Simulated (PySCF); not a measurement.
# How long does B3LYP take for C6H6O3S3?

C6H6O3S3 (SMILES COC(=O)c1sc(=S)sc1CO) has 18 atoms, and is taken here as neutral and with spin multiplicity 1. An NMR calculation at the B3LYP/pcSseg-1 level (255 basis functions) took 75 s in PySCF, on 1 thread of an Intel Xeon Platinum 8259CL (Cascade Lake). Every run below took under five minutes.

Neighbour distances include: C–S 1.62 to 1.76 Å, C–O 1.21 to 1.42 Å, C–C 1.36 to 1.51 Å, O–H 0.97 Å. NMR calculations, run with PySCF 2.14.0 (with in-house routines). Settings: pcSseg-1 (255 functions); density fitting. Each run used 1 thread of an Intel Xeon Platinum 8259CL (Cascade Lake).

| Method | Mean C shielding (ppm) | Mean H shielding (ppm) | HOMO–LUMO gap (eV) | Wall time |
| --- | --- | --- | --- | --- |
| PBE | 50.3 | 27.21 | 2.52 | 2.3 min |
| B3LYP | 44.6 | 27.39 | 4.00 | 75 s |
| PBE0 | 51.6 | 27.29 | 4.36 | 1.8 min |

On like hardware and at like settings, PBE0 took about 0.78 times as long as PBE. A ratio under one can come from fewer iterations or a quieter host.

Each time is the wall time of a single run on a shared host, where other jobs can slow it. The results hold for the settings shown, and need not be converged.
